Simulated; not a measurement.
Ti23O48: results and run times by method

The system is a supercell of composition Ti23O48 with a charge of −4 per cell. A run at the HSE06 level (71 atoms, 1×1×1 shifted k mesh) finished in 16 s, on one NVIDIA GB200 GPU and 8 threads of an Arm Neoverse V2. Every run below took under a minute.

Cell: 71 atoms, edges of 9.183, 9.183 and 8.817 Å, angles of 90°, 10.47 Å³ per atom. Single points with forces, populations and analysis of states, run with an electronic-structure code. Settings: a 1×1×1 shifted k mesh; no spin polarisation; symmetry off.

Method  Basis        Gap (eV)  Largest force (eV/Å)  Wall time  Hardware
PBE     PAW, 420 eV  2.10      0.322                 3.0 s      1 × NVIDIA H100 + 4 threads, AMD EPYC 7R13 (Zen 3)
r²SCAN  PAW, 500 eV  2.44      0.091                 7.7 s      1 × NVIDIA H100 + 4 threads, AMD EPYC 7R13 (Zen 3)
HSE06   PAW, 420 eV  3.62      0.508                 16 s       1 × NVIDIA GB200 + 8 threads, Arm Neoverse V2

No ratio to PBE is drawn for r²SCAN or HSE06, since the runs differ in hardware or settings. From PBE to HSE06 the gap goes from 2.10 to 3.62 eV.

The HSE06 run was launched with:
    dft run in.yaml --threads 8 --pin off --max-ram 118750MiB --runs-dir r --events-out ev --progress --plain --backend cuda --devices 0, --max-vram 170GiB

Each time is the wall time of a single run on a shared host, where other jobs can slow it. Other jobs may have used the GPU too. The times of the program are those of a development build of December 2026. Gaps lie between the cell's highest filled and lowest empty level on the k mesh. The 1×1×1 mesh is coarse, and a denser one would cost more. The results hold for the settings shown, and need not be converged.
